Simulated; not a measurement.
# What r²SCAN and CCSD(T) cost for C5H3FN2O

C5H3FN2O (SMILES O=Cc1cnc(F)cn1) has 12 atoms, and is taken here as neutral and with spin multiplicity 1. A run at the CCSD(T)/def2-SVP level (141 basis functions) took 1.8 min, on 2 threads of an Intel Xeon at 2.5 GHz (Skylake/Cascade Lake). Every run below took under five minutes.

Neighbour distances include: C–F 1.32 Å, C–O 1.21 Å, C–N 1.31 to 1.34 Å, C–C 1.40 to 1.49 Å. Single points, run with an electronic-structure code. Each run used 2 threads of an Intel Xeon at 2.5 GHz (Skylake/Cascade Lake).

| Method | Basis | Energy (hartree) | Correlation energy (hartree) | Wall time | Notes |
| --- | --- | --- | --- | --- | --- |
| MP2 | def2-TZVPP (321 functions) | −476.07639 | −1.62730 | 46 s | 9 frozen orbitals |
| CCSD(T) | def2-SVP (141 functions) | −475.28450 | −1.38996 | 1.8 min | 9 frozen orbitals |

No cost ratio is given, since the runs differ in settings.

Another geometry was used too. Neighbour distances include: C–F 1.33 Å, C–O 1.20 Å, C–N 1.31 to 1.34 Å, C–C 1.40 to 1.48 Å. Single point, run with an electronic-structure code. Settings: def2-SVP (141 functions); no search from other starts. r²SCAN-D4 took 6.6 s on 2 threads of an Intel Xeon at 2.5 GHz (Skylake/Cascade Lake). Result: energy −476.28288 hartree, HOMO–LUMO gap 3.09 eV.

The CCSD(T)/def2-SVP run was launched with `dft run input.yaml --threads 2 --pin off --max-ram 5220MiB --events-out events.jsonl --progress --plain --runs-dir runs`.

Each time is the wall time of a single run on a shared host, where other jobs can slow it. The times of the program are those of a development build of December 2026. Unless noted, its times include a search for a lower state from other starts. Results belong to these settings; their convergence is not shown here.
